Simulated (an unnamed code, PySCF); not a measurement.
Timings for ClF: PBE, CCSD(T) and more

ClF has 2 atoms, and is taken here with a charge of +1 and with spin multiplicity 2. A run at the CCSD(T)/def2-QZVPP level (127 basis functions) took 9.5 s in the unnamed code, on 4 threads of an Arm Neoverse V2.

Neighbour distances: Cl–F 1.62 Å. Single points, run with the unnamed code.

Method     Basis                       Energy (hartree)  Correlation energy (hartree)  Wall time  Hardware                                            Notes
PBE        6-31G (22 functions)        −559.15128        –                             0.61 s     1 thread, AMD EPYC 7R13 (Zen 3)                     unrestricted
r²SCAN     6-31G (22 functions)        −559.34728        –                             1.0 s      1 thread, AMD EPYC 7R13 (Zen 3)                     unrestricted; also forces
HF         6-31G (22 functions)        −558.31804        –                             0.25 s     1 thread, AMD EPYC 7R13 (Zen 3)                     unrestricted
B3LYP      6-31G (22 functions)        −559.43107        –                             0.42 s     1 thread, AMD EPYC 7R13 (Zen 3)                     unrestricted
CAM-B3LYP  6-31G (22 functions)        −559.40121        –                             0.49 s     1 thread, AMD EPYC 7R13 (Zen 3)                     unrestricted
ωB97M-V    6-31G (22 functions)        −559.36915        –                             2.2 s      1 thread, AMD EPYC 7R13 (Zen 3)                     unrestricted; also forces
B2PLYP     6-31G (22 functions)        −559.15771        –                             0.64 s     1 thread, AMD EPYC 7R13 (Zen 3)                     6 frozen orbitals; unrestricted
RPA@PBE    6-31G (22 functions)        −558.58475        −0.29945                      0.67 s     1 thread, AMD EPYC 7R13 (Zen 3)                     6 frozen orbitals; unrestricted
CCSD(T)    6-31G (22 functions)        −558.50280        −0.18476                      1.2 s      1 thread, AMD EPYC 7R13 (Zen 3)                     6 frozen orbitals; unrestricted; also forces
CCSD(T)    def2-QZVPP (127 functions)  −558.97449        −0.49577                      9.5 s      4 threads, Arm Neoverse V2                          6 frozen orbitals; unrestricted
CCSDT(Q)   6-31G (22 functions)        −558.50511        −0.18707                      4.4 s      1 thread, AMD EPYC 7R13 (Zen 3)                     6 frozen orbitals; unrestricted
CCSDTQ     6-31G (22 functions)        −558.50495        −0.18691                      66 s       1 × NVIDIA H100 + 2 threads, AMD EPYC 7R13 (Zen 3)  6 frozen orbitals; unrestricted
full CI    6-31G (22 functions)        −558.50500        –                             18 s       1 × NVIDIA H100 + 2 threads, AMD EPYC 7R13 (Zen 3)  6 frozen orbitals; restricted open-shell

No ratio to PBE/6-31G is drawn for the higher levels, because of different hardware or settings or searches for a lower state. CCSDTQ/6-31G lies 2.15 millihartree below CCSD(T)/6-31G. The T1 diagnostic reaches 0.054, so coupled cluster is less dependable here than usual.

Another geometry was used too. Neighbour distances: Cl–F 1.64 Å. Single points, computed with PySCF 2.14.0 (with in-house routines). Settings: unrestricted.

Method         Basis                       Energy (hartree)  Correlation energy (hartree)  Notes
BLYP-D3(BJ)    def2-TZVP (68 functions)    −559.56531        –                             density fitting
r²SCAN-D3(BJ)  def2-TZVP (68 functions)    −559.48005        –                             density fitting
HF             aug-cc-pVTZ (96 functions)  −558.45943        –                             density fitting
HSE06          def2-TZVP (68 functions)    −559.33041        –                             density fitting
MP2            aug-cc-pVTZ (96 functions)  −558.88663        −0.42712                      6 frozen orbitals
CCSD(T)        aug-cc-pVTZ (96 functions)  −558.92895        −0.46944                      6 frozen orbitals

No ratio to BLYP-D3(BJ)/def2-TZVP is drawn for the higher levels, because of different hardware or settings or a very short run. MP2/aug-cc-pVTZ gives 91 % of the correlation energy of CCSD(T)/aug-cc-pVTZ. The T1 diagnostic reaches 0.055, so coupled cluster is less dependable here than usual.

The CCSD(T)/def2-QZVPP run was launched with:
    dft run in.yaml --threads 4 --pin off --events-out ev --progress --plain --max-ram 9574MiB

Times are wall-clock times, each measured once on a host shared with other jobs, which makes it rough. Other jobs may have used the GPU too. The times of the unnamed code are those of a development build of December 2026. Unless noted, its times include a search for a lower state from other starts. The results hold for the settings shown, and need not be converged.
